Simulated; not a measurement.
# MnIr3: results and run times by method

The system is a crystal of composition MnIr3. A relaxation of cell and atoms at the r²SCAN level (8 atoms, 12×12×10 k mesh) finished in 26 min, on 1 thread of an Intel Xeon Platinum 8488C (Sapphire Rapids).

Starting cell: 8 atoms, space group P6_3/mmc, edges of 5.471, 5.471 and 4.329 Å, angles of 90°, 90° and 120°, 14.03 Å³ per atom. Relaxations of cell and atoms, run with an electronic-structure code. Further output: populations. Settings: spin-polarised.
- PBE (plane waves to 420 eV with PAW; 12×12×10 mesh; also fields on a grid): 5.3 min on 4 threads of an Arm Neoverse V1; relaxed volume 13.85 Å³/atom, no gap, net moment 3.62 μB
- PBEsol (plane waves to 420 eV with PAW; 6×6×6 mesh): 2.7 min on 2 threads of an Arm Neoverse V2; relaxed volume 13.33 Å³/atom, no gap, net moment 3.25 μB
- r²SCAN (plane waves to 500 eV with PAW; 12×12×10 mesh; also fields on a grid): 26 min on 1 thread of an Intel Xeon Platinum 8488C (Sapphire Rapids); relaxed volume 13.92 Å³/atom, no gap, net moment 4.84 μB

No ratio to PBE is drawn for r²SCAN, since the runs differ in hardware and settings.

The r²SCAN run was launched with `dft run input.yaml --threads 1 --pin off --max-ram 3072MiB --backend cpu --events-out ev --progress --plain --runs-dir out`.

Times are wall-clock times, each measured once on a shared host, where other jobs can slow it. The program was a development build of December 2026, and later builds may differ in speed. With spin, its times can include a search for a lower state. Some runs may not have reached the lowest state. The results hold for the settings shown, and need not be converged.
